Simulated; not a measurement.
# ScAl2N3: results and run times by method

The system is a crystal of composition ScAl2N3. A run at the r²SCAN level (6 atoms, 12×12×12 k mesh) took 17 s, on 2 threads of an Arm Neoverse V1.

Cell: 6 atoms, space group I4/mmm, edges of 6.596 Å, angles of 153.6°, 153.6° and 37.7°, 9.44 Å³ per atom. Single points with forces, stress and bands on a path, run with an electronic-structure code. Settings: a 12×12×12 k mesh; no spin polarisation. Each one ran with 2 threads of an Arm Neoverse V1.

| Method | Basis | Gap (eV) | Pressure (GPa) | Largest force (eV/Å) | Wall time |
| --- | --- | --- | --- | --- | --- |
| PBE | PAW, 420 eV | 0.70 | 4.3 | 0.097 | 6.4 s |
| r²SCAN | PAW, 500 eV | 1.10 | 0.0 | 0.002 | 17 s |

No cost ratio is given, since the runs differ in settings.

The r²SCAN run was launched with `dft run input.yaml --threads 2 --pin off --max-ram 3686MiB --backend cpu --events-out ev --progress --plain --runs-dir out`.

Each time is the wall time of a single run on a shared host, where other jobs can slow it. The program was a development build of December 2026, and later builds may differ in speed. Gaps are read on the k mesh, which can miss the band edges. The results hold for the settings shown, and need not be converged.
